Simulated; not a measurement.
# How long does r²SCAN take for C4H7FO?

C4H7FO (SMILES FCC1CCO1) has 13 atoms, and is taken here as neutral and with spin multiplicity 1. A run at the r²SCAN-D4/def2-SVP level (119 basis functions) took 2.0 s, on 2 threads of an Intel Xeon at 2.7 GHz. Every run below took under ten seconds.

Neighbour distances: C–F 1.37 Å, C–O 1.43 Å, C–C 1.52 to 1.53 Å, C–H 1.09 to 1.10 Å. Single points, run with an electronic-structure code. Hardware for each run: 2 threads of an Intel Xeon at 2.7 GHz.

| Method | Basis | Energy (hartree) | Wall time | Notes |
| --- | --- | --- | --- | --- |
| r²SCAN-D4 | def2-SVP (119 functions) | −331.22570 | 2.0 s | no search from other starts |
| HF | STO-3G (37 functions) | −325.56055 | 0.26 s |  |

No ratio is drawn from the two times, since the runs differ in settings.

The r²SCAN-D4/def2-SVP run was launched with `dft run input.yaml --threads 2 --pin off --max-ram 4350MiB --events-out events.jsonl --progress --plain --runs-dir runs`.

Times are wall-clock times, each measured once on a host shared with other jobs, which makes it rough. The times of the program are those of a development build of December 2026. Unless noted, its times include a search for a lower state from other starts. Results belong to these settings; their convergence is not shown here.
